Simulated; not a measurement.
The cost of calculations on Se4S2

Se4S2 has 6 atoms, and is taken here with a charge of −1 and with spin multiplicity 2. A run at the RPA@PBE/def2-SVPD level (218 basis functions) finished in 25 s, on 4 threads of an Arm Neoverse V2, building on an earlier run.

Neighbour distances: Se–Se 2.29 to 2.99 Å, Se–S 2.13 to 2.15 Å. Single points, computed with an electronic-structure code. Settings: unrestricted; started from an earlier run. Each run used 4 threads of an Arm Neoverse V2.

Method     Basis                      Energy (hartree)  Correlation energy (hartree)  Wall time  Notes
PBE-D4     def2-SVP (164 functions)   −10399.56897      –                             4.9 s      no search from other starts; also forces
r²SCAN-D4  def2-SVP (164 functions)   −10401.25162      –                             14 s       no search from other starts
PBE0-D4    def2-SVP (164 functions)   −10399.90117      –                             23 s
B2PLYP     def2-SVP (164 functions)   −10399.44155      –                             19 s       46 frozen orbitals; no search from other starts
MP2        def2-SVPD (218 functions)  −10394.31776      −1.24577                      32 s       46 frozen orbitals; no search from other starts
RPA@PBE    def2-SVPD (218 functions)  −10394.83532      −1.87432                      25 s       46 frozen orbitals; no search from other starts

No ratio to PBE-D4/def2-SVP is drawn for the higher levels, since the runs differ in settings. ⟨S²⟩ of the unrestricted determinant reaches 1.38, against 0.75 for a pure spin state.

The RPA@PBE/def2-SVPD run was launched with:
    dft run in.yaml --threads 4 --pin off --events-out ev --progress --plain --max-ram 4787MiB

Times are wall-clock times, each measured once on a shared host, where other jobs can slow it. The times of the program are those of a development build of December 2026. Unless noted, its times include a search for a lower state from other starts. Results belong to these settings; their convergence is not shown here.
